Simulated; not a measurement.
# CH5AgFNSi at 2 levels of theory: results, times and hardware

CH5AgFNSi (SMILES C[N]([Ag])[SiH2]F) has 10 atoms, and is taken here as neutral and with spin multiplicity 1. A run at the r²SCAN-D4/def2-SVP level (116 basis functions) needed 2.6 s, on 2 threads of an Arm Neoverse V2.

Neighbour distances include: Ag–N 2.13 Å, Si–F 1.63 Å, Si–N 1.70 Å, C–N 1.46 Å. Single points, computed with an electronic-structure code. Each one ran with 2 threads of an Arm Neoverse V2.
- r²SCAN-D4 (def2-SVP, 116 functions; no search from other starts; core potential): 2.6 s; energy −631.88162 hartree
- HF (STO-3G, 56 functions): 0.83 s; energy −5624.23636 hartree

No cost ratio is given, since the runs differ in settings.

The r²SCAN-D4/def2-SVP run was launched with `dft run input.yaml --threads 2 --pin off --max-ram 4350MiB --events-out events.jsonl --progress --plain --runs-dir runs`.

Times are wall-clock times, each measured once on a host shared with other jobs, which makes it rough. The program was a development build of December 2026, and later builds may differ in speed. Unless noted, its times include a search for a lower state from other starts. Results belong to these settings; their convergence is not shown here.
